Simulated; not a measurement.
# What PBEsol and r²SCAN cost for YZn2

The system is a crystal of composition YZn2. A relaxation of cell and atoms at the r²SCAN level (3 atoms, 12×12×12 k mesh) took 3.0 min, on 1 thread of an Intel Xeon Platinum 8259CL (Cascade Lake). Every run below took under five minutes.

Starting cell: 3 atoms, space group P6/mmm, edges of 4.705, 4.705 and 3.411 Å, angles of 90°, 90° and 120°, 21.80 Å³ per atom. Relaxation of cell and atoms, run with an electronic-structure code. Settings: plane waves to 500 eV with PAW; a 12×12×12 k mesh; no spin polarisation. r²SCAN took 3.0 min on 1 thread of an Intel Xeon Platinum 8259CL (Cascade Lake). Result: relaxed volume 19.96 Å³/atom, no gap.

Starting cell: 3 atoms, space group P6/mmm, edges of 4.695, 4.695 and 3.294 Å, angles of 90°, 90° and 120°, 20.96 Å³ per atom. Relaxation of cell and atoms, computed with an electronic-structure code. Further output: fields on a grid. Settings: plane waves to 420 eV with PAW; a 12×12×12 k mesh; no spin polarisation. PBEsol took 62 s on 1 thread of an Intel Xeon Platinum 8488C (Sapphire Rapids). Result: relaxed volume 19.35 Å³/atom, no gap.

The r²SCAN run was launched with `dft run input.yaml --threads 1 --pin off --max-ram 2560MiB --backend cpu --events-out ev --progress --plain --runs-dir out`.

Times are wall-clock times, each measured once on a shared host, where other jobs can slow it. The times of the program are those of a development build of December 2026. Results belong to these settings; their convergence is not shown here.
